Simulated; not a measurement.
# What LDA and r²SCAN cost for YbSe

The system is a crystal of composition YbSe. A run at the r²SCAN level (4 atoms, 10×10×6 k mesh) finished in 33 s, on 2 threads of an Arm Neoverse V2. Every run below took under a minute.

Cell: 4 atoms, space group P6_3/mmc, edges of 4.109, 4.109 and 7.095 Å, angles of 90°, 90° and 120°, 25.94 Å³ per atom. Single points with forces, stress and populations, computed with an electronic-structure code. Settings: a 10×10×6 k mesh; no spin polarisation. Each one ran with 2 threads of an Arm Neoverse V2.
- LDA (plane waves to 420 eV with PAW): 12 s; no gap, pressure −5.3 GPa
- PBEsol (plane waves to 420 eV with PAW): 13 s; no gap, pressure −3.1 GPa
- r²SCAN (plane waves to 500 eV with PAW; also fields on a grid): 33 s; no gap, pressure −1.0 GPa

No ratio to LDA is drawn for r²SCAN, since the runs differ in settings.

The r²SCAN run was launched with `dft run input.yaml --threads 2 --pin off --max-ram 2662MiB --backend cpu --events-out ev --progress --plain --runs-dir out`.

Times are wall-clock times, each measured once on a shared host, where other jobs can slow it. The program was a development build of December 2026, and later builds may differ in speed. The results hold for the settings shown, and need not be converged.
